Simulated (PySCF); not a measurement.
# C3H6PSi: results and run times by method

C3H6PSi (SMILES C#C[P-]C[SiH3]) has 11 atoms, and is taken here with a charge of −1 and with spin multiplicity 1. An NMR calculation at the PBE0/pcSseg-1 level (129 basis functions) needed 7.9 s in PySCF, on 1 thread of an Arm Neoverse V2.

Neighbour distances include: C–P 1.75 to 1.91 Å, Si–C 1.86 Å, C–C 1.23 Å, Si–H 1.50 to 1.53 Å. NMR calculations, run with PySCF 2.14.0 (with in-house routines). Settings: density fitting. Each run used 1 thread of an Arm Neoverse V2.

| Method | Basis | Mean C shielding (ppm) | Mean H shielding (ppm) | HOMO–LUMO gap (eV) | Wall time | Notes |
| --- | --- | --- | --- | --- | --- | --- |
| KT2 | pcSseg-2 (278 functions) | 111.3 | 28.03 | 2.26 | 40 s |  |
| PBE0 | pcSseg-1 (129 functions) | 114.6 | 28.57 | 4.68 | 7.9 s | continuum solvent, chloroform |

No cost ratio is given, since the runs differ in settings.

Each time is the wall time of a single run on a host shared with other jobs, which makes it rough. Results belong to these settings; their convergence is not shown here.
